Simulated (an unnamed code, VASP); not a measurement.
# AgSi64: results and run times by method

The system is a supercell of composition AgSi64 with a charge of −1 per cell. A run at the HSE06 level (65 atoms, 1×1×1 shifted k mesh) took 4.1 min in the unnamed code, on 7 threads of an Arm Neoverse V2.

Cell: 65 atoms, edges of 10.866 Å, angles of 90°, 19.74 Å³ per atom. Single point with forces, populations and analysis of states, run with the unnamed code. Settings: plane waves to 420 eV with PAW; a 1×1×1 shifted k mesh; no spin polarisation; symmetry off. HSE06 took 4.1 min on 7 threads of an Arm Neoverse V2. Result: largest force 0.074 eV/Å.

At one k point in this cell, the results of HSE06 may be off.

The cell is the same as above. Single point with forces and stress, run with VASP 6.6.1. Settings: plane waves to 400 eV with PAW (Ag, Si); a 1×1×1 shifted k mesh; no spin polarisation; symmetry off; PBEsol. Result: largest force 0.063 eV/Å.

The HSE06 run was launched with `dft run in.yaml --threads 7 --pin off --max-ram 13300MiB --runs-dir r --events-out ev --progress --plain`.

Each time is the wall time of a single run on a host shared with other jobs, which makes it rough. The times of the unnamed code are those of a development build of December 2026. Results belong to these settings; their convergence is not shown here.
